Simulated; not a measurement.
# WIr4 at 3 levels of theory: results, times and hardware

The system is a crystal of composition WIr4. A relaxation of cell and atoms at the r²SCAN level (5 atoms, 11×11×11 k mesh) finished in 2.1 min, on 2 threads of an AMD EPYC 7R13 (Zen 3). Every run below took under five minutes.

Starting cell: 5 atoms, space group R-3m, edges of 11.422 Å, angles of 13.9°, 14.88 Å³ per atom. Relaxations of cell and atoms, run with an electronic-structure code. Settings: an 11×11×11 k mesh; no spin polarisation. Each run used 2 threads of an AMD EPYC 7R13 (Zen 3).
- LDA (plane waves to 420 eV with PAW): 65 s; relaxed volume 14.13 Å³/atom, no gap
- PBE (plane waves to 420 eV with PAW): 54 s; relaxed volume 14.81 Å³/atom, no gap
- r²SCAN (plane waves to 500 eV with PAW): 2.1 min; relaxed volume 14.52 Å³/atom, no gap

No ratio to PBE is drawn for r²SCAN, since the runs differ in settings.

The r²SCAN run was launched with `dft run input.yaml --threads 2 --pin off --max-ram 5632MiB --backend cpu --events-out ev --progress --plain --runs-dir out`.

Each time is the wall time of a single run on a host shared with other jobs, which makes it rough. The program was a development build of December 2026, and later builds may differ in speed. The results hold for the settings shown, and need not be converged.
